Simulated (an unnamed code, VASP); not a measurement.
CsCdCl3 at 2 levels of theory: results, times and hardware

The system is a crystal of composition CsCdCl3. A relaxation of cell and atoms at the r²SCAN+rVV10 level (10 atoms, 4×4×4 k mesh) needed 79 s in the unnamed code, on 4 threads of an Intel Xeon at 2.5 GHz (Skylake/Cascade Lake).

Starting cell: 10 atoms, space group Pm-3m, edges of 7.358 Å, angles of 60°, 28.17 Å³ per atom. Relaxation of cell and atoms, run with the unnamed code. Settings: plane waves to 500 eV with PAW; a 4×4×4 k mesh; no spin polarisation. r²SCAN+rVV10 took 79 s on 4 threads of an Intel Xeon at 2.5 GHz (Skylake/Cascade Lake). Result: relaxed volume 28.40 Å³/atom, gap 2.51 eV.

The cell is the same as at the start above. Single point, run with VASP 6.6.1. Settings: plane waves to 500 eV with PAW (Cd, Cl, Cs_sv); a 4×4×4 k mesh; no spin polarisation. PBEsol result: gap 1.67 eV, pressure 0.2 GPa.

The r²SCAN+rVV10 run was launched with:
    dft run input.yaml --threads 4 --pin off --max-ram 4608MiB --backend cpu --events-out ev --progress --plain --runs-dir out

Each time is the wall time of a single run on a host shared with other jobs, which makes it rough. The times of the unnamed code are those of a development build of December 2026. Gaps are read on the k mesh, which can miss the band edges. Results belong to these settings; their convergence is not shown here.
